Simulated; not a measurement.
# How long does CCSDTQ take for GaNH2?

GaNH2 has 4 atoms, and is taken here as neutral and with spin multiplicity 3, which need not be its ground state. A run at the CCSDTQ/cc-pVDZ level (51 basis functions) needed 62 s, on one NVIDIA H100 GPU and 2 threads of an AMD EPYC 7R13 (Zen 3). Every run below took under five minutes.

Neighbour distances: Ga–N 1.92 Å, Ga–H 1.56 Å. Single points, computed with an electronic-structure code.

| Method | Basis | Energy (hartree) | Correlation energy (hartree) | Wall time | Hardware | Notes |
| --- | --- | --- | --- | --- | --- | --- |
| LDA | cc-pVTZ (101 functions) | −1977.20578 | – | 4.8 s | 1 × NVIDIA H100 + 2 threads, AMD EPYC 7R13 (Zen 3) | unrestricted |
| PBE | cc-pVTZ (101 functions) | −1980.35475 | – | 6.0 s | 1 × NVIDIA H100 + 2 threads, AMD EPYC 7R13 (Zen 3) | unrestricted |
| r²SCAN | cc-pVTZ (101 functions) | −1980.68033 | – | 5.5 s | 1 × NVIDIA H100 + 2 threads, AMD EPYC 7R13 (Zen 3) | unrestricted |
| HF | cc-pVTZ (101 functions) | −1978.83696 | – | 4.4 s | 1 thread, AMD EPYC 7R13 (Zen 3) | unrestricted |
| B3LYP | cc-pVTZ (101 functions) | −1980.77554 | – | 3.7 s | 1 × NVIDIA H100 + 2 threads, AMD EPYC 7R13 (Zen 3) | unrestricted |
| PBE0 | cc-pVTZ (101 functions) | −1980.40179 | – | 4.8 s | 1 × NVIDIA H100 + 2 threads, AMD EPYC 7R13 (Zen 3) | unrestricted |
| ωB97M-V | cc-pVTZ (101 functions) | −1980.59215 | – | 8.0 s | 1 × NVIDIA H100 + 2 threads, AMD EPYC 7R13 (Zen 3) | unrestricted |
| B2PLYP | cc-pVTZ (101 functions) | −1980.26275 | – | 6.5 s | 1 × NVIDIA H100 + 2 threads, AMD EPYC 7R13 (Zen 3) | 15 frozen orbitals; unrestricted |
| RPA@PBE | cc-pVTZ (101 functions) | −1979.21376 | −0.41941 | 8.0 s | 1 × NVIDIA H100 + 2 threads, AMD EPYC 7R13 (Zen 3) | 15 frozen orbitals; unrestricted |
| CCSD(T) | cc-pVTZ (101 functions) | −1979.08156 | −0.24457 | 7.0 s | 1 × NVIDIA H100 + 2 threads, AMD EPYC 7R13 (Zen 3) | 15 frozen orbitals; unrestricted |
| CCSDT(Q) | cc-pVTZ (101 functions) | −1979.08288 | −0.24589 | 31 s | 1 × NVIDIA H100 + 2 threads, AMD EPYC 7R13 (Zen 3) | 15 frozen orbitals; unrestricted |
| CCSDTQ | cc-pVDZ (51 functions) | −1978.94864 | −0.20561 | 62 s | 1 × NVIDIA H100 + 2 threads, AMD EPYC 7R13 (Zen 3) | 15 frozen orbitals; restricted open-shell |

No ratio to PBE/cc-pVTZ is drawn for the higher levels, because of different settings or searches for a lower state. CCSDT(Q)/cc-pVTZ lies 1.32 millihartree below CCSD(T)/cc-pVTZ.

The CCSDTQ/cc-pVDZ run was launched with `dft run in.yaml --threads 2 --pin off --events-out ev --progress --plain --max-ram 24576MiB --backend cuda --devices 0, --max-vram 18GiB`.

Times are wall-clock times, each measured once on a host shared with other jobs, which makes it rough. Other jobs may have used the GPU too. The program was a development build of December 2026, and later builds may differ in speed. Unless noted, its times include a search for a lower state from other starts. Results belong to these settings; their convergence is not shown here.
